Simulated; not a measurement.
Timings for C2H7AlOSi: PBE, CCSD(T) and more

C2H7AlOSi has 12 atoms, and is taken here as neutral and with spin multiplicity 1. A run at the CCSD(T)/def2-TZVPP level (275 basis functions) needed 3.1 min, on 4 threads of an Arm Neoverse V1.

Neighbour distances include: Al–Si 2.45 Å, Al–O 1.72 Å, Al–C 1.95 to 2.29 Å, C–O 1.44 Å. Single points, computed with an electronic-structure code. Each one ran with 4 threads of an Arm Neoverse V1.

Method     Basis                       Energy (hartree)  Correlation energy (hartree)  HOMO–LUMO gap (eV)  Dipole (D)  Wall time  Notes
PBE-D4     def2-TZVPP (275 functions)  −687.19158        –                             4.02                1.57        3.0 s      also forces
r²SCAN-D4  def2-TZVPP (275 functions)  −687.52381        –                             4.42                1.63        6.0 s      also forces
PBE0-D4    def2-TZVPP (275 functions)  −687.25423        –                             5.86                –           3.8 s
ωB97M-V    def2-TZVPP (275 functions)  −687.55233        –                             9.56                1.71        14 s       also forces
ωB97X-V    def2-TZVPP (275 functions)  −687.52910        –                             10.01               –           10 s
B2PLYP     def2-TZVPP (275 functions)  −687.29858        –                             –                   –           6.5 s      13 frozen orbitals
MP2        def2-QZVPP (521 functions)  −686.46884        −0.83104                      –                   –           28 s       13 frozen orbitals
CCSD(T)    def2-TZVPP (275 functions)  −686.47316        −0.85848                      –                   –           3.1 min    13 frozen orbitals

At the same numerical settings on the same kind of machine, r²SCAN-D4/def2-TZVPP took about 2.0 times as long as PBE-D4/def2-TZVPP, and ωB97M-V/def2-TZVPP about 4.7 times. No ratio to PBE-D4/def2-TZVPP is drawn for the other higher levels, since the runs differ in settings.

The CCSD(T)/def2-TZVPP run was launched with:
    dft run in.yaml --threads 4 --pin off --events-out ev --progress --plain --max-ram 10444MiB

Times are wall-clock times, each measured once on a host shared with other jobs, which makes it rough. The program was a development build of December 2026, and later builds may differ in speed. Unless noted, its times include a search for a lower state from other starts. The results hold for the settings shown, and need not be converged.
